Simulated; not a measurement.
# C4H4S2Se at 3 levels of theory: results, times and hardware

C4H4S2Se (SMILES Sc1cc[se]c1S) has 11 atoms, and is taken here as neutral and with spin multiplicity 1. A run at the CCSD(T)/def2-SVP level (144 basis functions) finished in 82 s, on 2 threads of an Intel Xeon at 2.5 GHz (Skylake/Cascade Lake).

Neighbour distances include: C–Se 1.87 Å, C–S 1.75 to 1.78 Å, C–C 1.37 to 1.43 Å, S–H 1.36 Å. Single points, computed with an electronic-structure code. Each one ran with 2 threads of an Intel Xeon at 2.5 GHz (Skylake/Cascade Lake).
- MP2 (def2-TZVPP, 312 functions; 23 frozen orbitals): 44 s; energy −3350.01022 hartree, correlation energy −1.26769 hartree
- CCSD(T) (def2-SVP, 144 functions; 23 frozen orbitals): 82 s; energy −3349.10995 hartree, correlation energy −1.11326 hartree

No ratio is drawn from the two times, since the runs differ in settings.

Another geometry was used too. Neighbour distances include: C–Se 1.86 to 1.88 Å, C–S 1.76 to 1.77 Å, C–C 1.35 to 1.42 Å, S–H 1.33 Å. Single point, run with an electronic-structure code. Settings: def2-SVP (144 functions); no search from other starts. r²SCAN-D4 took 5.1 s on 2 threads of an Intel Xeon at 2.5 GHz (Skylake/Cascade Lake). Result: energy −3351.94367 hartree, HOMO–LUMO gap 3.67 eV.

The CCSD(T)/def2-SVP run was launched with `dft run input.yaml --threads 2 --pin off --max-ram 5220MiB --events-out events.jsonl --progress --plain --runs-dir runs`.

Times are wall-clock times, each measured once on a shared host, where other jobs can slow it. The times of the program are those of a development build of December 2026. Unless noted, its times include a search for a lower state from other starts. Results belong to these settings; their convergence is not shown here.
